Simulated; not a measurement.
The cost of calculations on C6H10O

C6H10O (SMILES C=CC(C)CC=O) has 17 atoms, and is taken here as neutral and with spin multiplicity 1. A run at the CCSD(T)/def2-SVP level (148 basis functions) took 98 s, on 2 threads of an Intel Xeon at 2.5 GHz (Skylake/Cascade Lake). Every run below took under five minutes.

Neighbour distances: C–O 1.20 Å, C–C 1.33 to 1.53 Å, C–H 1.09 to 1.12 Å. Single points, run with an electronic-structure code. Hardware for each run: 2 threads of an Intel Xeon at 2.5 GHz (Skylake/Cascade Lake).

Method   Basis                       Energy (hartree)  Correlation energy (hartree)  Wall time  Notes
MP2      def2-TZVPP (357 functions)  −309.21210        −1.23037                      43 s       7 frozen orbitals
CCSD(T)  def2-SVP (148 functions)    −308.74628        −1.11142                      98 s       7 frozen orbitals

No cost ratio is given, since the runs differ in settings.

Another geometry was used too. Neighbour distances: C–O 1.20 Å, C–C 1.32 to 1.54 Å, C–H 1.08 to 1.11 Å. Single point, computed with an electronic-structure code. Settings: def2-SVP (148 functions); no search from other starts. r²SCAN-D4 took 5.7 s on 2 threads of an Intel Xeon at 2.5 GHz (Skylake/Cascade Lake). Result: energy −309.43073 hartree, HOMO–LUMO gap 4.43 eV.

The CCSD(T)/def2-SVP run was launched with:
    dft run input.yaml --threads 2 --pin off --max-ram 5220MiB --events-out events.jsonl --progress --plain --runs-dir runs

Each time is the wall time of a single run on a host shared with other jobs, which makes it rough. The program was a development build of December 2026, and later builds may differ in speed. Unless noted, its times include a search for a lower state from other starts. Results belong to these settings; their convergence is not shown here.
